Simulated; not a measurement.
H3S3O at 2 levels of theory: results, times and hardware

H3S3O (SMILES [O-][SH](S)S) has 7 atoms, and is taken here with a charge of −1 and with spin multiplicity 1. A run at the r²SCAN-D4/def2-SVPD level (128 basis functions) needed 2.6 s, on 2 threads of an Arm Neoverse V1. Every run below took under ten seconds.

Neighbour distances: S–S 2.35 Å, S–O 1.45 Å, S–H 1.32 to 1.41 Å. Single points, run with an electronic-structure code. Hardware for each run: 2 threads of an Arm Neoverse V1.

Method     Basis                      Energy (hartree)  Wall time  Notes
r²SCAN-D4  def2-SVPD (128 functions)  −1271.08590       2.6 s      no search from other starts
HF         STO-3G (35 functions)      −1254.69893       0.12 s

No ratio is drawn from the two times, since the runs differ in settings.

The r²SCAN-D4/def2-SVPD run was launched with:
    dft run input.yaml --threads 2 --pin off --max-ram 4350MiB --events-out events.jsonl --progress --plain --runs-dir runs

Each time is the wall time of a single run on a host shared with other jobs, which makes it rough. The times of the program are those of a development build of December 2026. Unless noted, its times include a search for a lower state from other starts. The results hold for the settings shown, and need not be converged.
